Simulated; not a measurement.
PS: results and run times by method

PS has 2 atoms, and is taken here with a charge of +1 and with spin multiplicity 3, which need not be its ground state. A run at the B2PLYP/def2-QZVPP level (140 basis functions) finished in 15 s, on 1 thread of an AMD EPYC 7R43 (Zen 3). Every run below took under a minute.

Neighbour distances: P–S 2.14 Å. Single points, computed with an electronic-structure code.

Method         Basis                       Energy (hartree)  Correlation energy (hartree)  Wall time  Hardware                         Notes
BLYP           def2-QZVPP (140 functions)  −739.19074        –                             13 s       1 thread, AMD EPYC 7R43 (Zen 3)  unrestricted
PBE            def2-QZVPP (140 functions)  −738.84709        –                             14 s       1 thread, AMD EPYC 7R43 (Zen 3)  unrestricted
B97M-V         def2-QZVPP (140 functions)  −738.96877        –                             26 s       1 thread, AMD EPYC 7R43 (Zen 3)  unrestricted
r²SCAN         def2-QZVPP (140 functions)  −739.11366        –                             14 s       1 thread, AMD EPYC 7R43 (Zen 3)  unrestricted
HF             def2-QZVPP (140 functions)  −737.95060        –                             19 s       1 thread, AMD EPYC 7R43 (Zen 3)  unrestricted
B3LYP          def2-QZVPP (140 functions)  −739.20484        –                             13 s       1 thread, AMD EPYC 7R43 (Zen 3)  unrestricted
PBE0           def2-QZVPP (140 functions)  −738.89625        –                             12 s       1 thread, AMD EPYC 7R43 (Zen 3)  unrestricted
ωB97M-V        def2-QZVPP (140 functions)  −739.12107        –                             23 s       1 thread, AMD EPYC 7R43 (Zen 3)  unrestricted
B2PLYP         def2-QZVPP (140 functions)  −738.92643        –                             15 s       1 thread, AMD EPYC 7R43 (Zen 3)  10 frozen orbitals; unrestricted
RPA@PBE        6-31G (26 functions)        −737.96262        −0.17905                      4.8 s      1 thread, Arm Neoverse V2        10 frozen orbitals; unrestricted
MRCISD+Q(6,4)  6-31G (26 functions)        −737.92108        –                             1.6 s      1 thread, Arm Neoverse V2        restricted open-shell
full CI        6-31G (26 functions)        −737.92478        –                             45 s       1 thread, Arm Neoverse V2        10 frozen orbitals; restricted open-shell

No ratio to PBE/def2-QZVPP is drawn for the higher levels, because of different hardware or settings or searches for a lower state. ⟨S²⟩ of the unrestricted determinant reaches 2.54, against 2.00 for a pure spin state.

The B2PLYP/def2-QZVPP run was launched with:
    dft run in.yaml --threads 1 --pin off --events-out ev --progress --plain --max-ram 2393MiB

Each time is the wall time of a single run on a shared host, where other jobs can slow it. The program was a development build of December 2026, and later builds may differ in speed. Unless noted, its times include a search for a lower state from other starts. Results belong to these settings; their convergence is not shown here.
